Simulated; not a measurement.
# C4H10CuNS: results and run times by method

C4H10CuNS has 17 atoms, and is taken here with a charge of +1 and with spin multiplicity 2. A run at the PBE0-D4/def2-TZVP level (297 basis functions) finished in 38 s, on 4 threads of an Arm Neoverse V1.

Neighbour distances include: Cu–S 2.21 Å, Cu–N 1.82 Å, C–S 1.84 to 1.85 Å, C–C 1.52 to 1.53 Å. Single points, computed with an electronic-structure code. Settings: def2-TZVP (297 functions); unrestricted; no search from other starts. Each one ran with 4 threads of an Arm Neoverse V1.
- PBE-D4 (started from an earlier run): 12 s; energy −2251.09830 hartree
- LC-ωPBE (started from an earlier run): 21 s; energy −2251.31961 hartree
- PBE0-D4: 38 s; energy −2251.14866 hartree

No ratio to PBE-D4 is drawn for LC-ωPBE or PBE0-D4, because of different settings or a start from an earlier run.

The PBE0-D4 run was launched with `dft run in.yaml --threads 4 --pin off --events-out ev --progress --plain --max-ram 4787MiB`.

Times are wall-clock times, each measured once on a host shared with other jobs, which makes it rough. The times of the program are those of a development build of December 2026. The results hold for the settings shown, and need not be converged.
